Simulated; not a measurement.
# What r²SCAN and CCSD(T) cost for C4H2F2Sn

C4H2F2Sn (SMILES [CH2+][C+]([C][C]F)[Sn-2][F]) has 9 atoms, and is taken here as neutral and with spin multiplicity 1. A run at the CCSD(T)/def2-SVP level (120 basis functions) needed 39 s, on 2 threads of an Arm Neoverse V2. Every run below took under a minute.

Neighbour distances include: Sn–F 1.97 Å, Sn–C 2.21 Å, C–F 1.28 Å, C–C 1.21 to 1.42 Å. Single points, run with an electronic-structure code. Settings: core potential. Each run used 2 threads of an Arm Neoverse V2.
- MP2 (def2-TZVPP, 264 functions; 10 frozen orbitals): 13 s; energy −566.33363 hartree, correlation energy −1.41130 hartree
- CCSD(T) (def2-SVP, 120 functions; 10 frozen orbitals): 39 s; energy −565.51984 hartree, correlation energy −1.03061 hartree

No cost ratio is given, since the runs differ in settings.

Another geometry was used too. Neighbour distances include: Sn–F 2.05 Å, Sn–C 2.29 Å, C–F 1.30 Å, C–C 1.20 to 1.42 Å. Single point, computed with an electronic-structure code. Settings: def2-SVP (120 functions); no search from other starts; core potential. r²SCAN-D4 took 2.8 s on 2 threads of an Arm Neoverse V2. Result: energy −567.14635 hartree, HOMO–LUMO gap 2.39 eV.

The CCSD(T)/def2-SVP run was launched with `dft run input.yaml --threads 2 --pin off --max-ram 5220MiB --events-out events.jsonl --progress --plain --runs-dir runs`.

Times are wall-clock times, each measured once on a shared host, where other jobs can slow it. The program was a development build of December 2026, and later builds may differ in speed. Unless noted, its times include a search for a lower state from other starts. The results hold for the settings shown, and need not be converged.
